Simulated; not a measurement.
# GaPNH at 11 levels of theory: results, times and hardware

GaPNH has 4 atoms, and is taken here as neutral and with spin multiplicity 1. A run at the CCSD(T)/cc-pVDZ level (64 basis functions) needed 26 s, on 1 thread of an Arm Neoverse V1. Every run below took under five minutes.

Neighbour distances: Ga–P 2.21 Å, Ga–N 1.75 Å, N–H 0.99 Å. The geometry need not be a minimum. Single points, computed with an electronic-structure code. Settings: cc-pVDZ (64 functions). Each run used 1 thread of an Arm Neoverse V1.

| Method | Energy (hartree) | Correlation energy (hartree) | Wall time | Notes |
| --- | --- | --- | --- | --- |
| BLYP | −2321.49675 | – | 18 s | unrestricted |
| PBE | −2320.92445 | – | 16 s | unrestricted |
| r²SCAN | −2321.36565 | – | 61 s | unrestricted |
| HF | −2318.90866 | – | 20 s | unrestricted |
| B3LYP | −2321.49548 | – | 21 s | unrestricted |
| PBE0 | −2320.98217 | – | 21 s | unrestricted |
| ωB97M-V | −2321.27307 | – | 99 s | unrestricted |
| B2PLYP | −2320.82163 | – | 28 s | 20 frozen orbitals; unrestricted |
| MP2 | −2319.20509 | −0.29643 | 17 s | 15 frozen orbitals; unrestricted |
| RPA@PBE | −2319.38114 | −0.54519 | 23 s | 20 frozen orbitals; unrestricted |
| CCSD(T) | −2319.23589 | −0.39596 | 26 s | 20 frozen orbitals |

No ratio to PBE is drawn for the higher levels, because of different settings or searches for a lower state. ⟨S²⟩ of the unrestricted determinant reaches 1.12, against 0.00 for a pure spin state. The T1 diagnostic reaches 0.079, so coupled cluster is less dependable here than usual.

The CCSD(T) run was launched with `dft run in.yaml --threads 1 --pin off --events-out ev --progress --plain --max-ram 2393MiB`.

Each time is the wall time of a single run on a shared host, where other jobs can slow it. The times of the program are those of a development build of December 2026. Unless noted, its times include a search for a lower state from other starts. The results hold for the settings shown, and need not be converged.
